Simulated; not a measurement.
# What HF and r²SCAN cost for In2H4S2F2

In2H4S2F2 has 10 atoms, and is taken here as neutral and with spin multiplicity 1. A run at the r²SCAN-D4/def2-SVP level (136 basis functions) finished in 5.4 s, on 2 threads of an Arm Neoverse V2. Every run below took under ten seconds.

Neighbour distances include: In–S 2.67 to 3.01 Å, In–F 2.14 to 2.20 Å, S–S 1.98 Å, In–H 1.75 Å. No bond of normal length joins In2H2S2F2, H and H, which come within 0.81 Å. Single points, computed with an electronic-structure code. Hardware for each run: 2 threads of an Arm Neoverse V2.
- r²SCAN-D4 (def2-SVP, 136 functions; no search from other starts; core potential): 5.4 s; energy −1378.42447 hartree, HOMO–LUMO gap 2.33 eV
- HF (STO-3G, 86 functions): 1.9 s; energy −12350.43427 hartree

No ratio is drawn from the two times, since the runs differ in settings.

The r²SCAN-D4/def2-SVP run was launched with `dft run input.yaml --threads 2 --pin off --max-ram 6090MiB --events-out events.jsonl --progress --plain --runs-dir runs`.

Times are wall-clock times, each measured once on a host shared with other jobs, which makes it rough. The times of the program are those of a development build of December 2026. Unless noted, its times include a search for a lower state from other starts. Results belong to these settings; their convergence is not shown here.
